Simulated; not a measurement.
# How long does r²SCAN take for LaAs2?

The system is a crystal of composition LaAs2. A relaxation of cell and atoms at the r²SCAN+rVV10 level (6 atoms, 4×4×4 k mesh) finished in 38 s, on 2 threads of an AMD EPYC 9R45 (Zen 5). Every run below took under a minute.

Starting cell: 6 atoms, space group P4_2/mnm, edges of 5.595, 5.595 and 5.761 Å, angles of 90°, 30.05 Å³ per atom. Relaxation of cell and atoms, run with an electronic-structure code. Settings: plane waves to 500 eV with PAW; a 4×4×4 k mesh; no spin polarisation. r²SCAN+rVV10 took 38 s on 2 threads of an AMD EPYC 9R45 (Zen 5). Result: relaxed volume 30.77 Å³/atom, no gap.

Starting cell: 6 atoms, space group P4_2/mnm, edges of 6.115, 6.115 and 4.088 Å, angles of 90°, 25.47 Å³ per atom. Relaxation of cell and atoms, run with an electronic-structure code. Further output: fields on a grid. Settings: plane waves to 420 eV with PAW; a 4×4×6 k mesh; no spin polarisation. PBEsol took 50 s on 2 threads of an AMD EPYC 9R45 (Zen 5). Result: relaxed volume 30.05 Å³/atom, no gap.

The r²SCAN+rVV10 run was launched with `dft run input.yaml --threads 2 --pin off --max-ram 2211MiB --backend cpu --events-out ev --progress --plain --runs-dir out`.

Times are wall-clock times, each measured once on a shared host, where other jobs can slow it. The program was a development build of December 2026, and later builds may differ in speed. Results belong to these settings; their convergence is not shown here.
